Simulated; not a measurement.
# AlSiNH3OCl: results and run times by method

AlSiNH3OCl has 8 atoms, and is taken here as neutral and with spin multiplicity 1. A run at the r²SCAN-D4/def2-SVP level (97 basis functions) finished in 2.0 s, on 2 threads of an Arm Neoverse V2. Every run below took under ten seconds.

Neighbour distances include: Al–Cl 2.02 Å, Al–Si 2.51 Å, Si–O 1.57 Å, Al–O 1.89 Å. Single points, run with an electronic-structure code. Each one ran with 2 threads of an Arm Neoverse V2.
- r²SCAN-D4 (def2-SVP, 97 functions; no search from other starts): 2.0 s; energy −1123.50414 hartree, HOMO–LUMO gap 4.80 eV
- HF (STO-3G, 40 functions): 0.18 s; energy −1108.65725 hartree

No cost ratio is given, since the runs differ in settings.

The r²SCAN-D4/def2-SVP run was launched with `dft run input.yaml --threads 2 --pin off --max-ram 4350MiB --events-out events.jsonl --progress --plain --runs-dir runs`.

Each time is the wall time of a single run on a shared host, where other jobs can slow it. The program was a development build of December 2026, and later builds may differ in speed. Unless noted, its times include a search for a lower state from other starts. Results belong to these settings; their convergence is not shown here.
